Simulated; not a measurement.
# What PBE and RPA@PBE cost for Si17H25

Si17H25 has 42 atoms, and is taken here as neutral and with spin multiplicity 2. A run at the RPA@PBE/def2-SVP level (431 basis functions) finished in 8.0 s, on one NVIDIA H100 GPU and 2 threads of an AMD EPYC 7R13 (Zen 3), building on an earlier run. Every run below took under a minute.

Neighbour distances: Si–Si 2.35 to 2.41 Å, Si–H 1.51 to 1.52 Å. No bond of normal length joins Si17H24 and H, which come within 1.84 Å. Single points, run with an electronic-structure code. Settings: unrestricted; no search from other starts; started from an earlier run. Each run used one NVIDIA H100 GPU and 2 threads of an AMD EPYC 7R13 (Zen 3).

| Method | Basis | Energy (hartree) | Correlation energy (hartree) | Dipole (D) | Wall time | Notes |
| --- | --- | --- | --- | --- | --- | --- |
| PBE-D4 | def2-TZVP (779 functions) | −4934.19762 | – | – | 9.5 s | density fitting |
| r²SCAN-D4 | def2-TZVP (779 functions) | −4936.23978 | – | 0.70 | 14 s | density fitting; also forces |
| HF | def2-TZVP (779 functions) | −4926.55115 | – | – | 7.5 s | density fitting |
| PBE0-D4 | def2-TZVP (779 functions) | −4934.68292 | – | – | 9.0 s | density fitting |
| r²SCANh-D4 | def2-TZVP (779 functions) | −4936.21514 | – | – | 14 s | density fitting |
| MP2 | def2-SVP (431 functions) | −4926.53143 | −1.67895 | – | 6.5 s | 85 frozen orbitals |
| RPA@PBE | def2-SVP (431 functions) | −4927.83770 | −3.19384 | – | 8.0 s | 85 frozen orbitals |

No ratio to PBE-D4/def2-TZVP is drawn for the higher levels, because of different settings or a start from an earlier run.

The RPA@PBE/def2-SVP run was launched with `dft run in.yaml --threads 2 --pin off --events-out ev --progress --plain --max-ram 32768MiB --backend cuda --devices 0, --max-vram 18GiB`.

Times are wall-clock times, each measured once on a host shared with other jobs, which makes it rough. Other jobs may have used the GPU too. The times of the program are those of a development build of December 2026. The results hold for the settings shown, and need not be converged.
